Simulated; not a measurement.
# Timings for NaBr2: PBE, CCSD(T) and more

NaBr2 has 3 atoms, and is taken here with a charge of +1 and with spin multiplicity 1. A run at the CCSD(T)/def2-TZVPP level (128 basis functions) needed 24 s, on 4 threads of an Arm Neoverse V1, building on an earlier run. Every run below took under a minute.

Neighbour distances: Br–Br 2.93 Å, Na–Br 2.66 Å. Single points, run with an electronic-structure code. Each run used 4 threads of an Arm Neoverse V1.

| Method | Basis | Energy (hartree) | Correlation energy (hartree) | HOMO–LUMO gap (eV) | Wall time | Notes |
| --- | --- | --- | --- | --- | --- | --- |
| PBE-D4 | def2-TZVP (128 functions) | −5309.47171 | – | 0.41 | 1.3 s | no search from other starts; started from an earlier run |
| r²SCAN-D4 | def2-TZVP (128 functions) | −5310.29213 | – | 0.62 | 2.8 s | no search from other starts; started from an earlier run |
| PBE0-D4 | def2-TZVP (128 functions) | −5309.65145 | – | 2.48 | 1.8 s |  |
| CCSD(T) | def2-TZVPP (128 functions) | −5307.20639 | −0.77007 | – | 24 s | 19 frozen orbitals; no search from other starts; started from an earlier run |

No ratio to PBE-D4/def2-TZVP is drawn for r²SCAN-D4/def2-TZVP, PBE0-D4/def2-TZVP or CCSD(T)/def2-TZVPP, because of different settings or a start from an earlier run.

The CCSD(T)/def2-TZVPP run was launched with `dft run in.yaml --threads 4 --pin off --events-out ev --progress --plain --max-ram 3916MiB`.

Each time is the wall time of a single run on a host shared with other jobs, which makes it rough. The times of the program are those of a development build of December 2026. Unless noted, its times include a search for a lower state from other starts. Results belong to these settings; their convergence is not shown here.
